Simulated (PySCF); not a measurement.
# How long does PBE0 take for C6H9F?

C6H9F (SMILES C=CC(=CC)CF) has 16 atoms, and is taken here as neutral and with spin multiplicity 1. An NMR calculation at the PBE0/pcSseg-1 level (164 basis functions) needed 16 s in PySCF, on 1 thread of an Arm Neoverse V2. Every run below took under a minute.

Neighbour distances: C–F 1.38 Å, C–C 1.34 to 1.50 Å, C–H 1.09 to 1.10 Å. NMR calculations, run with PySCF 2.14.0 (with in-house routines). Settings: pcSseg-1 (164 functions); density fitting. Each run used 1 thread of an Arm Neoverse V2.

| Method | Mean C shielding (ppm) | Mean H shielding (ppm) | HOMO–LUMO gap (eV) | Wall time | Notes |
| --- | --- | --- | --- | --- | --- |
| B97-2 | 78.4 | 27.04 | 5.56 | 15 s |  |
| PBE0 | 76.3 | 26.72 | 5.86 | 16 s | continuum solvent, methanol |

No cost ratio is given, since the runs differ in settings.

Times are wall-clock times, each measured once on a shared host, where other jobs can slow it. The results hold for the settings shown, and need not be converged.
